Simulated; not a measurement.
# K4H5: results and run times by method

K4H5 has 9 atoms, and is taken here with a charge of −1 and with spin multiplicity 1. A run at the CCSD(T)/def2-TZVPD level (189 basis functions) finished in 79 s, on 4 threads of an Arm Neoverse V2, building on an earlier run. Every run below took under five minutes.

Neighbour distances: K–K 4.03 to 4.54 Å, K–H 2.46 to 2.60 Å. No bond of normal length joins K4H3, H and H, which come within 0.78 Å. Single points, computed with an electronic-structure code. Settings: def2-TZVPD (189 functions); no search from other starts; started from an earlier run. Each one ran with 4 threads of an Arm Neoverse V2.
- PBE-D4 (also forces): 3.7 s; energy −2401.76858 hartree, HOMO–LUMO gap 0.71 eV
- B97M-V: 18 s; energy −2402.06343 hartree, HOMO–LUMO gap 0.66 eV
- r²SCAN-D4: 8.5 s; energy −2402.48962 hartree, HOMO–LUMO gap 0.88 eV
- PBE0-D4: 4.3 s; energy −2401.96118 hartree, HOMO–LUMO gap 1.40 eV
- r²SCANh-D4: 8.5 s; energy −2402.49155 hartree, HOMO–LUMO gap 1.12 eV
- CCSD(T) (20 frozen orbitals): 79 s; energy −2400.29478 hartree, correlation energy −0.85383 hartree

No ratio to PBE-D4 is drawn for the higher levels, since the runs differ in settings. The highest filled level lies above zero in at least one run, where the extra charge is then held only by the finite basis.

The CCSD(T) run was launched with `dft run in.yaml --threads 4 --pin off --events-out ev --progress --plain --max-ram 3916MiB`.

Times are wall-clock times, each measured once on a shared host, where other jobs can slow it. The program was a development build of December 2026, and later builds may differ in speed. The results hold for the settings shown, and need not be converged.
